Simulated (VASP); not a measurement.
# Timings for Ge2Bi2S: PBE and r²SCAN

The system is a crystal of composition Ge2Bi2S. A run at the r²SCAN level (5 atoms, 10×6×6 k mesh) needed 21 min in VASP, with 1 MPI rank on an Intel Xeon.

Cell: 5 atoms, space group Pmmm, edges of 3.272, 6.023 and 6.833 Å, angles of 90°, 26.93 Å³ per atom. Single points with forces and stress, computed with VASP 6.6.1. Settings: a 10×6×6 k mesh; no spin polarisation.
- PBE (plane waves to 520 eV with PAW (Bi_d, Ge_d, S)): 5.2 min with 1 MPI rank on an AMD EPYC (Zen 5); no gap, pressure 0.0 GPa, largest force 0.005 eV/Å
- r²SCAN (plane waves to 550 eV with PAW (Bi_d, Ge_d, S); also fields on a grid): 21 min with 1 MPI rank on an Intel Xeon; no gap, pressure −1.4 GPa, largest force 0.169 eV/Å

No ratio is drawn from the two times, since the runs differ in hardware and settings. The time of r²SCAN includes a first step with PBE, which took 5.2 min.

Each step of the r²SCAN run was launched with `mpirun -np 1 vasp_std > vasp.out`.

Times are wall-clock times, each measured once on a shared host, where other jobs can slow it. The results hold for the settings shown, and need not be converged.
